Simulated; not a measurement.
# Timings for CH5FGaNSi: BLYP, CCSD(T) and more

CH5FGaNSi has 10 atoms, and is taken here as neutral and with spin multiplicity 1. A run at the CCSD(T)/def2-TZVPP level (253 basis functions) needed 3.8 min, on 4 threads of an Arm Neoverse V2. Every run below took under five minutes.

Neighbour distances include: Ga–Si 2.62 Å, Ga–N 1.86 Å, Ga–C 1.99 Å, Si–F 1.60 Å. Single points, run with an electronic-structure code. Each one ran with 4 threads of an Arm Neoverse V2.

| Method | Basis | Energy (hartree) | Correlation energy (hartree) | HOMO–LUMO gap (eV) | Dipole (D) | Wall time | Notes |
| --- | --- | --- | --- | --- | --- | --- | --- |
| BLYP-D4 | def2-TZVPP (253 functions) | −2410.29768 | – | 4.55 | – | 2.4 s |  |
| revPBE-D4 | def2-TZVPP (253 functions) | −2410.01644 | – | 4.68 | – | 2.5 s |  |
| B97M-V | def2-TZVPP (253 functions) | −2409.77968 | – | 5.00 | – | 10 s |  |
| r²SCAN-D4 | def2-TZVPP (253 functions) | −2410.13676 | – | 5.16 | 2.22 | 6.0 s | also forces |
| HSE06-D4 | def2-TZVPP (253 functions) | −2409.67128 | – | 5.85 | – | 4.0 s |  |
| PBE0-D4 | def2-TZVPP (253 functions) | −2409.68803 | – | 6.61 | – | 3.7 s |  |
| r²SCAN0-D4 | def2-TZVPP (253 functions) | −2410.08300 | – | 6.95 | – | 6.5 s |  |
| PBE-QIDH | def2-TZVPP (253 functions) | −2409.23925 | – | – | – | 7.0 s | 17 frozen orbitals |
| MP2 | def2-QZVPP (480 functions) | −2408.39854 | −1.28306 | – | – | 27 s | 17 frozen orbitals |
| RPA@PBE | def2-TZVPP (253 functions) | −2408.51630 | −1.53986 | – | – | 6.5 s | 17 frozen orbitals |
| CCSD(T) | def2-TZVPP (253 functions) | −2408.09190 | −1.03529 | – | – | 3.8 min | 17 frozen orbitals |

With matching settings and hardware, PBE-QIDH/def2-TZVPP took about 2.9 times as long as BLYP-D4/def2-TZVPP, RPA@PBE/def2-TZVPP about 2.7 times and CCSD(T)/def2-TZVPP about 94 times. No ratio to BLYP-D4/def2-TZVPP is drawn for r²SCAN-D4/def2-TZVPP or MP2/def2-QZVPP, since the runs differ in settings.

The CCSD(T)/def2-TZVPP run was launched with `dft run in.yaml --threads 4 --pin off --events-out ev --progress --plain --max-ram 10444MiB`.

Times are wall-clock times, each measured once on a host shared with other jobs, which makes it rough. The program was a development build of December 2026, and later builds may differ in speed. Unless noted, its times include a search for a lower state from other starts. Results belong to these settings; their convergence is not shown here.
